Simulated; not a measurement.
# How long does HSE06 take for ZnPS3?

The system is a crystal of composition ZnPS3. A run at the HSE06 level (10 atoms, 4×4×2 k mesh) took 2.2 min, on 4 threads of an Arm Neoverse V1. Every run below took under five minutes.

Cell: 10 atoms, space group C2/m, edges of 5.945, 5.945 and 6.756 Å, angles of 98.4°, 98.4° and 120°, 19.78 Å³ per atom. Single points with forces, stress and bands on a path, run with an electronic-structure code. Settings: no spin polarisation. Each run used 4 threads of an Arm Neoverse V1.

| Method | Basis | k mesh | Gap (eV) | Pressure (GPa) | Largest force (eV/Å) | Wall time | Notes |
| --- | --- | --- | --- | --- | --- | --- | --- |
| PBE | PAW, 420 eV | 6×6×4 | 2.03 | 2.9 | 0.225 | 12 s | also fields on a grid |
| r²SCAN | PAW, 500 eV | 6×6×4 | 2.54 | 0.8 | 0.051 | 19 s |  |
| HSE06 | PAW, 420 eV | 4×4×2 | 3.36 | 0.9 | 0.186 | 2.2 min | also fields on a grid |
| PBE0 | PAW, 420 eV | 4×4×2 | 4.05 | 0.7 | 0.203 | 2.3 min |  |

No ratio to PBE is drawn for r²SCAN, HSE06 or PBE0, since the runs differ in settings.

Starting cell: 10 atoms, space group C2/m, edges of 5.910, 5.910 and 6.908 Å, angles of 98.1°, 98.1° and 120°, 20.04 Å³ per atom. Relaxation of cell and atoms, computed with an electronic-structure code. Further output: fields on a grid. Settings: plane waves to 500 eV with PAW; a 6×6×4 k mesh; no spin polarisation. r²SCAN+rVV10 took 57 s on 4 threads of an Intel Xeon 6975P-C (Granite Rapids). Result: relaxed volume 19.80 Å³/atom, gap 2.52 eV.

The HSE06 run was launched with `dft run input.yaml --threads 4 --pin off --max-ram 7372MiB --backend cpu --events-out ev --progress --plain --runs-dir out`.

Times are wall-clock times, each measured once on a shared host, where other jobs can slow it. The times of the program are those of a development build of December 2026. Gaps are read on the k mesh, which can miss the band edges. Results belong to these settings; their convergence is not shown here.
